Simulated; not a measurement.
# Timings for C2H2BZn: HF and r²SCAN

C2H2BZn has 6 atoms, and is taken here with a charge of −1 and with spin multiplicity 1. A run at the r²SCAN-D4/def2-SVPD level (110 basis functions) took 2.1 s, on 2 threads of an Intel Xeon at 2.7 GHz. Every run below took under ten seconds.

Neighbour distances: Zn–C 2.09 Å, C–C 1.30 Å, B–C 1.37 Å, B–H 1.16 Å. No bond of normal length joins C2HBZn and H, which come within 2.17 Å. Single points, computed with an electronic-structure code. Each one ran with 2 threads of an Intel Xeon at 2.7 GHz.
- r²SCAN-D4 (def2-SVPD, 110 functions; no search from other starts): 2.1 s; energy −1881.08613 hartree
- HF (STO-3G, 35 functions): 1.8 s; energy −1857.19980 hartree

No cost ratio is given, since the runs differ in settings.

The r²SCAN-D4/def2-SVPD run was launched with `dft run input.yaml --threads 2 --pin off --max-ram 4350MiB --events-out events.jsonl --progress --plain --runs-dir runs`.

Each time is the wall time of a single run on a shared host, where other jobs can slow it. The program was a development build of December 2026, and later builds may differ in speed. Unless noted, its times include a search for a lower state from other starts. Results belong to these settings; their convergence is not shown here.
